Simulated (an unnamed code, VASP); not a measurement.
# The cost of calculations on Ir2O

The system is a crystal of composition Ir2O. A relaxation of cell and atoms at the r²SCAN level (3 atoms, 12×12×4 k mesh) needed 68 s in the unnamed code, on 1 thread of an Arm Neoverse V2.

Starting cell: 3 atoms, space group P-3m1, edges of 2.771, 2.771 and 4.564 Å, angles of 90°, 90° and 120°, 10.12 Å³ per atom. Relaxation of cell and atoms, run with the unnamed code. Settings: plane waves to 500 eV with PAW; a 12×12×4 k mesh; no spin polarisation. r²SCAN took 68 s on 1 thread of an Arm Neoverse V2. Result: relaxed volume 11.93 Å³/atom, no gap.

Starting cell: 3 atoms, space group P-3m1, edges of 2.769, 2.769 and 5.516 Å, angles of 90°, 90° and 120°, 12.21 Å³ per atom. Relaxation of cell and atoms, computed with VASP 6.6.1. Settings: plane waves to 600 eV with PAW (Ir, O); an 18×18×8 k mesh; no spin polarisation; PBE. Result: relaxed volume 12.22 Å³/atom, no gap.

The r²SCAN run was launched with `dft run input.yaml --threads 1 --pin off --max-ram 2560MiB --backend cpu --events-out ev --progress --plain --runs-dir out`.

Each time is the wall time of a single run on a shared host, where other jobs can slow it. The times of the unnamed code are those of a development build of December 2026. Results belong to these settings; their convergence is not shown here.
